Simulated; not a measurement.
How long does CCSD(T) take for C2H7BFGa?

C2H7BFGa (SMILES B[CH2][Ga]([CH3])[F]) has 12 atoms, and is taken here as neutral and with spin multiplicity 1. A run at the CCSD(T)/def2-TZVPP level (270 basis functions) finished in 4.4 min, on 4 threads of an Arm Neoverse V2. Every run below took under five minutes.

Neighbour distances include: Ga–F 1.77 Å, Ga–C 1.95 to 1.99 Å, B–C 1.52 Å, C–H 1.09 Å. Single points, run with an electronic-structure code. Each run used 4 threads of an Arm Neoverse V2.

Method     Basis                       Energy (hartree)  Correlation energy (hartree)  HOMO–LUMO gap (eV)  Dipole (D)  Wall time  Notes
PBE-D4     def2-TZVPP (270 functions)  −2129.55588       –                             4.40                2.54        2.6 s      also forces
r²SCAN-D4  def2-TZVPP (270 functions)  −2129.98105       –                             4.91                2.58        4.9 s      also forces
B3LYP-D4   def2-TZVPP (270 functions)  −2130.17723       –                             5.99                2.60        4.8 s      also forces
PBE0-D4    def2-TZVPP (270 functions)  −2129.61813       –                             6.47                –           3.1 s
ωB97X-V    def2-TZVPP (270 functions)  −2129.86123       –                             10.77               –           8.0 s
B2PLYP     def2-TZVPP (270 functions)  −2129.57840       –                             –                   –           6.0 s      13 frozen orbitals
MP2        def2-QZVPP (527 functions)  −2128.59962       −1.23725                      –                   –           25 s       13 frozen orbitals
CCSD(T)    def2-TZVPP (270 functions)  −2128.31709       −1.00474                      –                   –           4.4 min    13 frozen orbitals

With matching settings and hardware, r²SCAN-D4/def2-TZVPP took about 1.9 times as long as PBE-D4/def2-TZVPP, and B3LYP-D4/def2-TZVPP about 1.8 times. No ratio to PBE-D4/def2-TZVPP is drawn for the other higher levels, since the runs differ in settings.

The CCSD(T)/def2-TZVPP run was launched with:
    dft run in.yaml --threads 4 --pin off --events-out ev --progress --plain --max-ram 10444MiB

Each time is the wall time of a single run on a shared host, where other jobs can slow it. The times of the program are those of a development build of December 2026. Unless noted, its times include a search for a lower state from other starts. The results hold for the settings shown, and need not be converged.
